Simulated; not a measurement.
# Timings for AlBSiNH3: HF and r²SCAN

AlBSiNH3 has 7 atoms, and is taken here as neutral and with spin multiplicity 1. A run at the r²SCAN-D4/def2-SVP level (79 basis functions) took 0.97 s, on 2 threads of an Intel Xeon 6975P-C (Granite Rapids). Every run below took under ten seconds.

Neighbour distances include: Al–Si 2.38 Å, Al–N 1.81 Å, B–N 1.26 Å, Si–H 1.53 Å. Single points, run with an electronic-structure code. Each one ran with 2 threads of an Intel Xeon 6975P-C (Granite Rapids).

| Method | Basis | Energy (hartree) | HOMO–LUMO gap (eV) | Wall time | Notes |
| --- | --- | --- | --- | --- | --- |
| r²SCAN-D4 | def2-SVP (79 functions) | −612.94981 | 1.46 | 0.97 s | no search from other starts |
| HF | STO-3G (31 functions) | −604.43065 | – | 0.12 s |  |

No cost ratio is given, since the runs differ in settings.

The r²SCAN-D4/def2-SVP run was launched with `dft run input.yaml --threads 2 --pin off --max-ram 4350MiB --events-out events.jsonl --progress --plain --runs-dir runs`.

Times are wall-clock times, each measured once on a shared host, where other jobs can slow it. The times of the program are those of a development build of December 2026. Unless noted, its times include a search for a lower state from other starts. The results hold for the settings shown, and need not be converged.
